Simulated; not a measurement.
Timings for C5H11PS: HF and r²SCAN

C5H11PS (SMILES C=C[PH](=S)C(C)C) has 18 atoms, and is taken here as neutral and with spin multiplicity 1. A run at the r²SCAN-D4/def2-SVP level (161 basis functions) took 2.6 s, on 4 threads of an Arm Neoverse V1. Every run below took under ten seconds.

Neighbour distances include: P–S 1.93 Å, C–P 1.81 to 1.86 Å, C–C 1.32 to 1.52 Å, P–H 1.41 Å. Single points, computed with an electronic-structure code. Each one ran with 4 threads of an Arm Neoverse V1.

Method     Basis                     Energy (hartree)  Wall time  Notes
r²SCAN-D4  def2-SVP (161 functions)  −936.14916        2.6 s      no search from other starts
HF         STO-3G (54 functions)     −923.43009        0.26 s

No cost ratio is given, since the runs differ in settings.

The r²SCAN-D4/def2-SVP run was launched with:
    dft run input.yaml --threads 4 --pin off --max-ram 7830MiB --events-out events.jsonl --progress --plain --runs-dir runs

Each time is the wall time of a single run on a shared host, where other jobs can slow it. The program was a development build of December 2026, and later builds may differ in speed. Unless noted, its times include a search for a lower state from other starts. The results hold for the settings shown, and need not be converged.
